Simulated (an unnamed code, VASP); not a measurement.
# What PBE and RPA@PBE cost for SrO

The system is a crystal of composition SrO. A run at the RPA@PBE level (4 atoms, 6×6×2 k mesh) finished in 16 min in the unnamed code, on one NVIDIA H100 GPU and 2 threads of an AMD EPYC 7R13 (Zen 3).

Cell: 4 atoms, space group P6_3/mmc, edges of 4.270, 4.270 and 5.144 Å, angles of 90°, 90° and 120°, 20.31 Å³ per atom. Single points, run with the unnamed code. Settings: no spin polarisation.

| Method | Basis | k mesh | Gap (eV) | Pressure (GPa) | Correlation energy (eV/atom) | Wall time | Hardware | Notes |
| --- | --- | --- | --- | --- | --- | --- | --- | --- |
| PBE | PAW, 420 eV | 12×12×6 | 2.66 | 1.2 | – | 7.7 s | 2 threads, Arm Neoverse N1 | also forces, stress and bands on a path |
| r²SCAN | PAW, 500 eV | 6×6×4 | 3.03 | 0.0 | – | 5.6 s | 2 threads, Arm Neoverse N1 | also forces and stress |
| HSE06 | PAW, 420 eV | 6×6×2 | 4.00 | −0.1 | – | 18 s | 4 threads, Arm Neoverse N1 | also forces and stress |
| PBE0 | PAW, 420 eV | 6×6×4 | 4.70 | −0.4 | – | 66 s | 2 threads, Arm Neoverse V1 | also forces, stress, bands on a path and fields on a grid |
| RPA@PBE | norm-conserving potentials, 1240 eV | 6×6×2 | – | – | −12.977 | 16 min | 1 × NVIDIA H100 + 2 threads, AMD EPYC 7R13 (Zen 3) | response to 224 eV, extrapolated |

No ratio to PBE is drawn for the higher levels, since the runs differ in hardware or settings.

Starting cell: 4 atoms, space group P6_3/mmc, edges of 4.290, 4.290 and 5.185 Å, angles of 90°, 90° and 120°, 20.66 Å³ per atom. Relaxations of cell and atoms, computed with VASP 6.6.1. Settings: plane waves to 600 eV with PAW (O, Sr_sv); a 6×6×4 k mesh; no spin polarisation.

| Method | Relaxed volume (Å³/atom) | Gap (eV) |
| --- | --- | --- |
| PBEsol | 19.97 | 2.57 |
| r²SCAN | 20.41 | 3.01 |

The cell relaxes to 20.41 Å³ per atom with r²SCAN, against 19.97 with PBEsol.

Starting cell: 4 atoms, space group P6_3/mmc, edges of 4.270, 4.270 and 5.144 Å, angles of 90°, 90° and 120°, 20.31 Å³ per atom. Relaxation of cell and atoms, computed with the unnamed code. Settings: plane waves to 420 eV with PAW; a 6×6×4 k mesh; no spin polarisation. HSE06 took 1.8 min on 2 threads of an Arm Neoverse V1. Result: relaxed volume 20.22 Å³/atom, gap 4.02 eV.

The HSE06 (relaxation) run was launched with `dft run input.yaml --threads 2 --pin off --max-ram 2211MiB --backend cpu --events-out ev --progress --plain --runs-dir out`.

Each time is the wall time of a single run on a shared host, where other jobs can slow it. Other jobs may have used the GPU too. The unnamed code was a development build of December 2026, and later builds may differ in speed. Gaps are read on the k mesh, which can miss the band edges. The results hold for the settings shown, and need not be converged.
